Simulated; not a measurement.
# Timings for B3N3H5SCl: r²SCAN, CCSD(T) and more

B3N3H5SCl (SMILES SN1BNB(Cl)NB1) has 13 atoms, and is taken here as neutral and with spin multiplicity 1. A run at the CCSD(T)/def2-SVP level (145 basis functions) finished in 87 s, on 2 threads of an Intel Xeon at 2.5 GHz (Skylake/Cascade Lake). Every run below took under five minutes.

Neighbour distances include: N–S 1.73 Å, B–Cl 1.78 Å, B–N 1.42 to 1.44 Å, S–H 1.35 Å. Single points, run with an electronic-structure code. Hardware for each run: 2 threads of an Intel Xeon at 2.5 GHz (Skylake/Cascade Lake).
- MP2 (def2-TZVPP, 340 functions; 16 frozen orbitals): 44 s; energy −1099.00390 hartree, correlation energy −1.25414 hartree
- CCSD(T) (def2-SVP, 145 functions; 16 frozen orbitals): 87 s; energy −1098.27322 hartree, correlation energy −1.08627 hartree

No ratio is drawn from the two times, since the runs differ in settings.

Another geometry was used too. Neighbour distances include: N–S 1.74 Å, B–Cl 1.74 Å, B–N 1.41 to 1.42 Å, S–H 1.34 Å. Single point, computed with an electronic-structure code. Settings: def2-SVP (145 functions); no search from other starts. r²SCAN-D4 took 6.9 s on 2 threads of an Intel Xeon at 2.5 GHz (Skylake/Cascade Lake). Result: energy −1099.84470 hartree, HOMO–LUMO gap 5.42 eV.

The CCSD(T)/def2-SVP run was launched with `dft run input.yaml --threads 2 --pin off --max-ram 5220MiB --events-out events.jsonl --progress --plain --runs-dir runs`.

Times are wall-clock times, each measured once on a shared host, where other jobs can slow it. The program was a development build of December 2026, and later builds may differ in speed. Unless noted, its times include a search for a lower state from other starts. Results belong to these settings; their convergence is not shown here.
